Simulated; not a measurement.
# The cost of calculations on BPNH7O

BPNH7O (SMILES NBO.P) has 11 atoms, and is taken here as neutral and with spin multiplicity 1. A geometry optimisation at the PBE0-D4/6-31G* level (78 basis functions) needed 51 s, on 1 thread of an Arm Neoverse V1. Every run below took under a minute.

Neighbour distances include: B–O 1.35 Å, B–N 1.40 Å, P–H 1.38 to 1.40 Å, O–H 0.96 Å. No bond of normal length joins BNH4O and PH3, which come within 2.50 Å. Single points, computed with an electronic-structure code. Each run used 2 threads of an Arm Neoverse V2.

| Method | Basis | Energy (hartree) | Wall time | Notes |
| --- | --- | --- | --- | --- |
| r²SCAN-D4 | def2-SVP (95 functions) | −500.10870 | 1.4 s | no search from other starts |
| HF | STO-3G (31 functions) | −492.98885 | 0.10 s |  |

No cost ratio is given, since the runs differ in settings.

Neighbour distances at the start include: B–O 1.39 Å, B–N 1.40 Å, P–H 1.42 Å, O–H 0.96 Å. No bond of normal length joins BNH4O and PH3, which come within 2.22 Å. Geometry optimisation, run with an electronic-structure code. Settings: 6-31G* (78 functions). PBE0-D4 took 51 s on 1 thread of an Arm Neoverse V1. Result: energy −500.11806 hartree, dipole 0.65 D.

The PBE0-D4/6-31G* run was launched with `dft run input.yaml --threads 1 --pin off --max-ram 2048MiB --backend cpu --events-out ev --progress --plain --runs-dir out`.

Times are wall-clock times, each measured once on a shared host, where other jobs can slow it. The times of the program are those of a development build of December 2026. Unless noted, its times include a search for a lower state from other starts. Results belong to these settings; their convergence is not shown here.
